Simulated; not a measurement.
# C5H5BrN2: results and run times by method

C5H5BrN2 (SMILES Cc1ncncc1Br) has 13 atoms, and is taken here as neutral and with spin multiplicity 3, which need not be its ground state. A run at the PBE0/def2-SVPD level (221 basis functions) finished in 56 s, on 4 threads of an Arm Neoverse V1. Every run below took under a minute.

Neighbour distances: C–Br 1.90 Å, C–N 1.33 to 1.34 Å, C–C 1.40 to 1.50 Å, C–H 1.10 Å. Single point, computed with an electronic-structure code. Settings: def2-SVPD (221 functions); unrestricted. PBE0 took 56 s on 4 threads of an Arm Neoverse V1. Result: energy −2875.89224 hartree.

Another geometry was used too. Neighbour distances: C–Br 1.90 Å, C–N 1.32 to 1.33 Å, C–C 1.39 to 1.49 Å, C–H 1.08 to 1.09 Å. Single point, run with an electronic-structure code. Settings: def2-SVP (155 functions); unrestricted; no search from other starts. r²SCAN-D4 took 7.8 s on 4 threads of an Arm Neoverse V1. Result: energy −2876.35133 hartree.

The PBE0/def2-SVPD run was launched with `dft run input.yaml --threads 4 --pin off --max-ram 7830MiB --events-out events.jsonl --progress --plain --runs-dir runs`.

Times are wall-clock times, each measured once on a host shared with other jobs, which makes it rough. The program was a development build of December 2026, and later builds may differ in speed. Unless noted, its times include a search for a lower state from other starts. The results hold for the settings shown, and need not be converged.
